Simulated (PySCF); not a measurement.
# How long does PBE0 take for C2H3O2?

C2H3O2 has 7 atoms, and is taken here with a charge of +1 and with spin multiplicity 1. A run at the PBE0-D3(BJ)/aug-cc-pVTZ level (253 basis functions) needed 8.1 s in PySCF, on 1 thread of an Arm Neoverse V1. Every run below took under a minute.

Neighbour distances: C–O 1.15 Å, C–H 1.11 Å. No bond of normal length joins CHO, CHO and H, which come within 1.34 Å. Single points, run with PySCF 2.14.0 (with in-house routines). Settings: density fitting. Each one ran with 1 thread of an Arm Neoverse V1.

| Method | Basis | Energy (hartree) | HOMO–LUMO gap (eV) | Wall time |
| --- | --- | --- | --- | --- |
| LDA | def2-TZVP (142 functions) | −226.37704 | 3.62 | 5.4 s |
| PBE-D3(BJ) | def2-TZVP (142 functions) | −227.92317 | 3.67 | 6.6 s |
| r²SCAN-D3(BJ) | def2-TZVP (142 functions) | −228.04605 | 3.98 | 12 s |
| BHandHLYP | def2-TZVP (142 functions) | −228.01673 | 7.76 | 2.6 s |
| HSE06 | def2-TZVP (142 functions) | −227.92092 | 4.89 | 7.0 s |
| PBE0-D3(BJ) | def2-TZVP (142 functions) | −227.90197 | 5.65 | 2.8 s |
| PBE0-D3(BJ) | aug-cc-pVTZ (253 functions) | −227.89538 | 5.64 | 8.1 s |

With matching settings and hardware, HSE06/def2-TZVP took about 1.1 times as long as PBE-D3(BJ)/def2-TZVP. No ratio to PBE-D3(BJ)/def2-TZVP is drawn for the other higher levels, because of different settings or a very short run.

Times are wall-clock times, each measured once on a shared host, where other jobs can slow it. Results belong to these settings; their convergence is not shown here.
